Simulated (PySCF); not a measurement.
# SbCl2F: results and run times by method

SbCl2F has 4 atoms, and is taken here as neutral and with spin multiplicity 1. A run at the CCSD(T)/def2-TZVPP level (165 basis functions) needed 5.5 min in PySCF, on 2 threads of an Intel Xeon Platinum 8488C (Sapphire Rapids). Every run below took under ten minutes.

Neighbour distances: Sb–Cl 2.33 Å, Sb–F 1.90 Å. Single points, computed with PySCF 2.14.0. Settings: def2-TZVPP (165 functions); density fitting; core potential. Hardware for each run: 2 threads of an Intel Xeon Platinum 8488C (Sapphire Rapids).

| Method | Energy (hartree) | Correlation energy (hartree) | HOMO–LUMO gap (eV) | Dipole (D) | Wall time | Notes |
| --- | --- | --- | --- | --- | --- | --- |
| PBE-D4 | −1260.23087 | – | 4.97 | 2.85 | 9.9 s |  |
| SVWN5 | −1256.75428 | – | 4.89 | 2.85 | 6.3 s |  |
| r²SCAN-D4 | −1260.68961 | – | 5.45 | 2.92 | 13 s |  |
| B3LYP-D4 | −1260.80988 | – | 6.46 | 3.07 | 6.9 s |  |
| PBE0-D4 | −1260.30481 | – | 6.89 | 3.01 | 6.3 s |  |
| ωB97M-V | −1260.58813 | – | 10.79 | 3.05 | 30 s |  |
| PBE-QIDH | −1259.91800 | – | – | – | 7.5 s | 15 frozen orbitals |
| MP2 | −1258.84909 | −0.96481 | – | – | 2.5 s | 15 frozen orbitals |
| CCSD(T) | −1258.90272 | −1.01844 | – | – | 5.5 min | 15 frozen orbitals |

With matching settings and hardware, ωB97M-V took about 3.1 times as long as PBE-D4, PBE-QIDH about 0.76 times and CCSD(T) about 33 times. A ratio under one can come from fewer iterations or a quieter host. No ratio to PBE-D4 is drawn for MP2, because of a very short run. MP2 gives 95 % of the correlation energy of CCSD(T).

The CCSD(T) run was launched with `python input.py`.

Times are wall-clock times, each measured once on a host shared with other jobs, which makes it rough. Results belong to these settings; their convergence is not shown here.
